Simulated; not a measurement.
# SiH2OF at 2 levels of theory: results, times and hardware

SiH2OF (SMILES O[SiH+]F) has 5 atoms, and is taken here with a charge of +1 and with spin multiplicity 3, which need not be its ground state. A run at the PBE0/def2-TZVPD level (141 basis functions) took 45 s, on 1 thread of an Intel Xeon at 2.5 GHz (Skylake/Cascade Lake). Every run below took under a minute.

Neighbour distances: Si–F 1.57 Å, Si–O 1.57 Å, Si–H 1.46 Å, O–H 0.97 Å. Single point, run with an electronic-structure code. Settings: def2-TZVPD (141 functions); unrestricted. PBE0 took 45 s on 1 thread of an Intel Xeon at 2.5 GHz (Skylake/Cascade Lake). Result: energy −465.06294 hartree.

Another geometry was used too. Neighbour distances: Si–F 1.56 Å, Si–O 1.54 Å, Si–H 1.43 Å, O–H 0.97 Å. Single point, run with an electronic-structure code. Settings: def2-SVP (56 functions); unrestricted; no search from other starts. r²SCAN-D4 took 7.5 s on 1 thread of an Intel Xeon at 2.5 GHz (Skylake/Cascade Lake). Result: energy −464.92451 hartree.

The PBE0/def2-TZVPD run was launched with `dft run input.yaml --threads 1 --pin off --max-ram 2610MiB --events-out events.jsonl --progress --plain --runs-dir runs`.

Times are wall-clock times, each measured once on a shared host, where other jobs can slow it. The program was a development build of December 2026, and later builds may differ in speed. Unless noted, its times include a search for a lower state from other starts. The results hold for the settings shown, and need not be converged.
